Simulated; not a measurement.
# The cost of calculations on ZnAlSiH3F

ZnAlSiH3F has 7 atoms, and is taken here with a charge of +1 and with spin multiplicity 1. A run at the CCSD(T)/def2-SVP level (96 basis functions) finished in 24 s, on 1 thread of an Intel Xeon at 2.5 GHz (Skylake/Cascade Lake). Every run below took under a minute.

Neighbour distances include: Zn–Si 2.41 Å, Zn–F 2.22 Å, Al–Si 2.47 Å, Al–F 1.75 Å. Single points, run with an electronic-structure code. Each one ran with 1 thread of an Intel Xeon at 2.5 GHz (Skylake/Cascade Lake).
- MP2 (def2-TZVPP, 221 functions; 16 frozen orbitals): 24 s; energy −2410.97522 hartree, correlation energy −1.25593 hartree
- CCSD(T) (def2-SVP, 96 functions; 16 frozen orbitals): 24 s; energy −2409.88751 hartree, correlation energy −0.72219 hartree

No cost ratio is given, since the runs differ in settings.

The CCSD(T)/def2-SVP run was launched with `dft run input.yaml --threads 1 --pin off --max-ram 2610MiB --events-out events.jsonl --progress --plain --runs-dir runs`.

Each time is the wall time of a single run on a host shared with other jobs, which makes it rough. The program was a development build of December 2026, and later builds may differ in speed. Unless noted, its times include a search for a lower state from other starts. Results belong to these settings; their convergence is not shown here.
